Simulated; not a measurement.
# How long does r²SCAN take for Ga31O48?

The system is a supercell of composition Ga31O48 with a charge of −2 per cell. A run at the r²SCAN level (79 atoms, 1×1×1 k mesh) took 4.5 s, on one NVIDIA H100 GPU and 4 threads of an AMD EPYC 7R13 (Zen 3). Every run below took under ten seconds.

Cell: 79 atoms, edges of 10.798 Å, angles of 55.9°, 10.19 Å³ per atom. Single points with forces, run with an electronic-structure code. Settings: a 1×1×1 k mesh; spin-polarised; total moment held. Hardware for each run: one NVIDIA H100 GPU and 4 threads of an AMD EPYC 7R13 (Zen 3).

| Method | Basis | Gap (eV) | Largest force (eV/Å) | Net moment (μB) | Wall time | Notes |
| --- | --- | --- | --- | --- | --- | --- |
| PBE | PAW (an earlier set), 420 eV | none | 0.014 | 1.00 | 2.4 s | started from an earlier run |
| r²SCAN | PAW (an earlier set), 500 eV | none | 0.316 | 1.00 | 4.5 s |  |

No cost ratio is given, since the runs differ in settings.

Times are wall-clock times, each measured once on a shared host, where other jobs can slow it. Other jobs may have used the GPU too. The times of the program are those of a development build of December 2026. With spin, its times can include a search for a lower state. The 1×1×1 mesh is coarse, and a denser one would cost more. The results hold for the settings shown, and need not be converged.
